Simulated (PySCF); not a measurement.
# The cost of calculations on GeSi3N3H11O

GeSi3N3H11O (SMILES [GeH3][O][SiH]1N[SiH2]N[SiH2]N1) has 19 atoms, and is taken here as neutral and with spin multiplicity 1. An NMR calculation at the PBE0/pcSseg-1 level (236 basis functions) took 1.9 min in PySCF, on 1 thread of an Intel Xeon at 2.5 GHz. Every run below took under five minutes.

Neighbour distances include: Ge–O 1.78 Å, Si–O 1.66 Å, Si–N 1.73 to 1.74 Å, Ge–H 1.54 Å. NMR calculations, run with PySCF 2.14.0 (with in-house routines). Settings: pcSseg-1 (236 functions); density fitting.

| Method | Mean H shielding (ppm) | HOMO–LUMO gap (eV) | Wall time | Hardware | Notes |
| --- | --- | --- | --- | --- | --- |
| PBE0 | 27.26 | 7.53 | 1.9 min | 1 thread, Intel Xeon at 2.5 GHz | continuum solvent, chloroform |
| ωB97X-D | 27.57 | 11.09 | 2.2 min | 1 thread, Arm Neoverse N1 |  |

No ratio is drawn from the two times, since the runs differ in hardware and settings.

Each time is the wall time of a single run on a host shared with other jobs, which makes it rough. Results belong to these settings; their convergence is not shown here.
